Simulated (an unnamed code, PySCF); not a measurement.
# CBrCl3: results and run times by method

CBrCl3 has 5 atoms, and is taken here with a charge of −1 and with spin multiplicity 2.

Neighbour distances: C–Br 1.94 Å, C–Cl 1.76 Å. Single points, computed with the unnamed code. Settings: 3-21G (71 functions); unrestricted. Each one ran with 1 thread of an Intel Xeon Platinum 8259CL (Cascade Lake).

| Method | Energy (hartree) | Correlation energy (hartree) | Wall time | Notes |
| --- | --- | --- | --- | --- |
| MP2 | −3969.75224 | −0.25997 | 4.5 s | 25 frozen orbitals |
| CCSD | −3969.77958 | −0.28731 | 7.8 s | 25 frozen orbitals |
| CCSD(T) | −3969.78735 | −0.29508 | 11 s | 25 frozen orbitals |

No ratio to MP2 is drawn for CCSD or CCSD(T), because of searches for a lower state. MP2 gives 88 % of the correlation energy of CCSD(T).

Another geometry was used too. Neighbour distances: C–Br 1.94 Å, C–Cl 1.77 Å. Single point, computed with PySCF 2.14.0 (with in-house routines). Settings: ma-def2-TZVP (210 functions); unrestricted; density fitting; ωB97X-D3(BJ). Result: energy −3992.84457 hartree.

The CCSD(T)/3-21G run was launched with `dft run run.yaml --threads 1 --pin off --max-ram 3480MiB --events-out events.jsonl --progress --plain --runs-dir runs`.

Times are wall-clock times, each measured once on a shared host, where other jobs can slow it. The times of the unnamed code are those of a development build of December 2026. Unless noted, its times include a search for a lower state from other starts. The results hold for the settings shown, and need not be converged.
